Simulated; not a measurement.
# AsP2 at 3 levels of theory: results, times and hardware

AsP2 has 3 atoms, and is taken here with a charge of −1 and with spin multiplicity 3, which need not be its ground state. A run at the PBE0-D4/def2-TZVPD level (140 basis functions) needed 2.9 s, on 4 threads of an Arm Neoverse V1. Every run below took under ten seconds.

Neighbour distances: As–P 2.27 to 2.37 Å, P–P 2.05 Å. Single points, run with an electronic-structure code. Settings: def2-TZVPD (140 functions); unrestricted; no search from other starts. Hardware for each run: 4 threads of an Arm Neoverse V1.
- PBE-D4 (started from an earlier run): 1.9 s; energy −2918.01767 hartree
- r²SCAN-D4 (started from an earlier run): 5.5 s; energy −2918.59836 hartree
- PBE0-D4: 2.9 s; energy −2918.13221 hartree

No ratio to PBE-D4 is drawn for r²SCAN-D4 or PBE0-D4, because of different settings or a start from an earlier run. The highest filled level lies above zero in at least one run, where the extra charge is then held only by the finite basis.

The PBE0-D4 run was launched with `dft run in.yaml --threads 4 --pin off --events-out ev --progress --plain --max-ram 3916MiB`.

Times are wall-clock times, each measured once on a shared host, where other jobs can slow it. The program was a development build of December 2026, and later builds may differ in speed. Results belong to these settings; their convergence is not shown here.
